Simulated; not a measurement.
# WIn31O48 at 2 levels of theory: results, times and hardware

The system is a supercell of composition WIn31O48. A run at the HSE06 level (80 atoms, 1×1×1 shifted k mesh) needed 92 s, on one NVIDIA H100 GPU and 4 threads of an AMD EPYC 7R13 (Zen 3). Every run below took under five minutes.

Cell: 80 atoms, edges of 10.161 Å, angles of 90°, 13.12 Å³ per atom. Single point with forces, populations, fields on a grid and analysis of states, computed with an electronic-structure code. Settings: plane waves to 420 eV with PAW; a 1×1×1 shifted k mesh; spin-polarised; symmetry off. HSE06 took 92 s on one NVIDIA H100 GPU and 4 threads of an AMD EPYC 7R13 (Zen 3). Result: gap 0.92 eV, largest force 0.227 eV/Å, net moment 1.00 μB.

At one k point in this cell, the results of HSE06 may be off.

Starting cell: 80 atoms, edges of 10.161 Å, angles of 90°, 13.12 Å³ per atom. Its atoms' positions may differ from those above. Relaxation of the atoms, computed with an electronic-structure code. Further output: populations. Settings: plane waves to 420 eV with PAW; a 1×1×1 shifted k mesh; spin-polarised; symmetry off. PBEsol took 24 s on one NVIDIA H100 GPU and 4 threads of an AMD EPYC 7R13 (Zen 3). Result: gap 0.22 eV, net moment 1.00 μB.

The HSE06 run was launched with `dft run in.yaml --threads 4 --pin off --max-ram 42750MiB --runs-dir r --events-out ev --progress --plain --backend cuda --devices 0, --max-vram 37GiB`.

Times are wall-clock times, each measured once on a shared host, where other jobs can slow it. Other jobs may have used the GPU too. The program was a development build of December 2026, and later builds may differ in speed. With spin, its times can include a search for a lower state. Gaps lie between the cell's highest filled and lowest empty level on the k mesh. The results hold for the settings shown, and need not be converged.
